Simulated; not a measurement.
# The cost of calculations on CH7AlO

CH7AlO has 10 atoms, and is taken here as neutral and with spin multiplicity 1. A run at the CCSD(T)/def2-TZVPP level (202 basis functions) needed 48 s, on 2 threads of an Arm Neoverse V1. Every run below took under a minute.

Neighbour distances: Al–O 1.70 Å, Al–H 1.58 to 1.59 Å, O–H 0.96 Å, C–H 1.09 to 1.10 Å. No bond of normal length joins AlH3O and CH4, which come within 2.54 Å. Single points, computed with an electronic-structure code. Each one ran with 2 threads of an Arm Neoverse V1.

| Method | Basis | Energy (hartree) | Correlation energy (hartree) | HOMO–LUMO gap (eV) | Wall time | Notes |
| --- | --- | --- | --- | --- | --- | --- |
| BLYP-D4 | def2-TZVPP (202 functions) | −360.03714 | – | – | 1.9 s |  |
| PBE-D4 | def2-TZVPP (202 functions) | −359.78215 | – | – | 1.9 s |  |
| B97M-V | def2-TZVPP (202 functions) | −359.99396 | – | – | 9.0 s |  |
| r²SCAN-D4 | def2-TZVPP (202 functions) | −359.97533 | – | – | 3.6 s |  |
| B3LYP-D4 | def2-TZVPP (202 functions) | −360.11301 | – | – | 2.3 s |  |
| PBE0-D4 | def2-TZVPP (202 functions) | −359.81764 | – | 7.81 | 2.5 s |  |
| ωB97M-V | def2-TZVPP (202 functions) | −359.98680 | – | – | 8.5 s |  |
| PBE-QIDH | def2-TZVPP (202 functions) | −359.71475 | – | – | 4.6 s | 7 frozen orbitals |
| MP2 | def2-QZVPP (394 functions) | −359.41181 | −0.57243 | – | 17 s | 7 frozen orbitals |
| RPA@PBE | def2-TZVPP (202 functions) | −359.70764 | −0.91873 | – | 6.5 s | 7 frozen orbitals |
| CCSD(T) | def2-TZVPP (202 functions) | −359.41387 | −0.58824 | – | 48 s | 7 frozen orbitals |

At the same numerical settings on the same kind of machine, PBE-QIDH/def2-TZVPP took about 2.4 times as long as PBE-D4/def2-TZVPP, RPA@PBE/def2-TZVPP about 3.4 times and CCSD(T)/def2-TZVPP about 25 times. No ratio to PBE-D4/def2-TZVPP is drawn for MP2/def2-QZVPP, since the runs differ in settings.

The CCSD(T)/def2-TZVPP run was launched with `dft run in.yaml --threads 2 --pin off --events-out ev --progress --plain --max-ram 4352MiB`.

Times are wall-clock times, each measured once on a shared host, where other jobs can slow it. The times of the program are those of a development build of December 2026. Unless noted, its times include a search for a lower state from other starts. Results belong to these settings; their convergence is not shown here.
